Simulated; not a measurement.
# The cost of calculations on C6H3N3O

C6H3N3O (SMILES N#Cc1cnc(C=O)nc1) has 13 atoms, and is taken here as neutral and with spin multiplicity 1. A run at the CCSD(T)/def2-SVP level (155 basis functions) took 2.2 min, on 2 threads of an Arm Neoverse V1. Every run below took under five minutes.

Neighbour distances: C–O 1.20 Å, C–N 1.16 to 1.33 Å, C–C 1.40 to 1.51 Å, C–H 1.10 to 1.12 Å. Single points, run with an electronic-structure code. Each one ran with 2 threads of an Arm Neoverse V1.

| Method | Basis | Energy (hartree) | Correlation energy (hartree) | Wall time | Notes |
| --- | --- | --- | --- | --- | --- |
| MP2 | def2-TZVPP (352 functions) | −469.01700 | −1.70570 | 29 s | 10 frozen orbitals |
| CCSD(T) | def2-SVP (155 functions) | −468.26392 | −1.48850 | 2.2 min | 10 frozen orbitals |

No ratio is drawn from the two times, since the runs differ in settings.

Another geometry was used too. Neighbour distances: C–O 1.20 Å, C–N 1.15 to 1.33 Å, C–C 1.40 to 1.49 Å, C–H 1.08 to 1.11 Å. Single point, computed with an electronic-structure code. Settings: def2-SVP (155 functions); no search from other starts. r²SCAN-D4 took 5.1 s on 2 threads of an Arm Neoverse V1. Result: energy −469.26988 hartree, HOMO–LUMO gap 2.61 eV.

The CCSD(T)/def2-SVP run was launched with `dft run input.yaml --threads 2 --pin off --max-ram 5220MiB --events-out events.jsonl --progress --plain --runs-dir runs`.

Times are wall-clock times, each measured once on a host shared with other jobs, which makes it rough. The times of the program are those of a development build of December 2026. Unless noted, its times include a search for a lower state from other starts. Results belong to these settings; their convergence is not shown here.
